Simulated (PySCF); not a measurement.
# What ωB97X-D and PBE0 cost for C2H3GeO4

C2H3GeO4 (SMILES O=[C]([O-])[GeH2][C](=O)O) has 10 atoms, and is taken here with a charge of −1 and with spin multiplicity 1. An NMR calculation at the PBE0/pcSseg-1 level (158 basis functions) took 43 s in PySCF, on 1 thread of an Arm Neoverse N1.

Neighbour distances: Ge–C 2.01 to 2.14 Å, C–O 1.21 to 1.36 Å, Ge–H 1.56 Å, O–H 0.97 Å. NMR calculations, computed with PySCF 2.14.0 (with in-house routines). Settings: density fitting. Hardware for each run: 1 thread of an Arm Neoverse N1.

| Method | Basis | Mean C shielding (ppm) | Mean H shielding (ppm) | HOMO–LUMO gap (eV) | Wall time | Notes |
| --- | --- | --- | --- | --- | --- | --- |
| PBE0 | pcSseg-1 (158 functions) | 7.6 | 26.95 | 5.18 | 43 s | also field gradients and fields on a grid |
| ωB97X-D | pcSseg-2 (321 functions) | −0.8 | 26.94 | 8.65 | 2.4 min |  |

No ratio is drawn from the two times, since the runs differ in settings.

Times are wall-clock times, each measured once on a host shared with other jobs, which makes it rough. The results hold for the settings shown, and need not be converged.
